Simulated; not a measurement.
# Cu16Ga15SiSe31: results and run times by method

The system is a supercell of composition Cu16Ga15SiSe31. A run at the HSE06 level (63 atoms, 1×1×1 shifted k mesh) needed 99 s, on one NVIDIA GB200 GPU and 8 threads of an Arm Neoverse V2. Every run below took under five minutes.

Cell: 63 atoms, edges of 11.140, 11.140 and 11.071 Å, angles of 90°, 21.81 Å³ per atom. Single point with forces, populations and analysis of states, run with an electronic-structure code. Settings: plane waves to 420 eV with PAW; a 1×1×1 shifted k mesh; spin-polarised; symmetry off. HSE06 took 99 s on one NVIDIA GB200 GPU and 8 threads of an Arm Neoverse V2. Result: largest force 0.596 eV/Å.

At one k point in this cell, the results of HSE06 may be off. The forces show that the atoms are well away from equilibrium.

Starting cell: 63 atoms, edges of 11.140, 11.140 and 11.071 Å, angles of 90°, 21.81 Å³ per atom. Its atoms' positions may differ from those above. Relaxation of the atoms, run with an electronic-structure code. Further output: populations. Settings: plane waves to 420 eV with PAW; a 1×1×1 shifted k mesh; spin-polarised; symmetry off. PBEsol took 14 s on one NVIDIA GB200 GPU and 8 threads of an Arm Neoverse V2. Result: gap 0.17 eV, net moment 1.00 μB.

The HSE06 run was launched with `dft run in.yaml --threads 8 --pin off --max-ram 118750MiB --runs-dir r --events-out ev --progress --plain --backend cuda --devices 0, --max-vram 170GiB`.

Times are wall-clock times, each measured once on a shared host, where other jobs can slow it. Other jobs may have used the GPU too. The times of the program are those of a development build of December 2026. With spin, its times can include a search for a lower state. Gaps lie between the cell's highest filled and lowest empty level on the k mesh. Results belong to these settings; their convergence is not shown here.
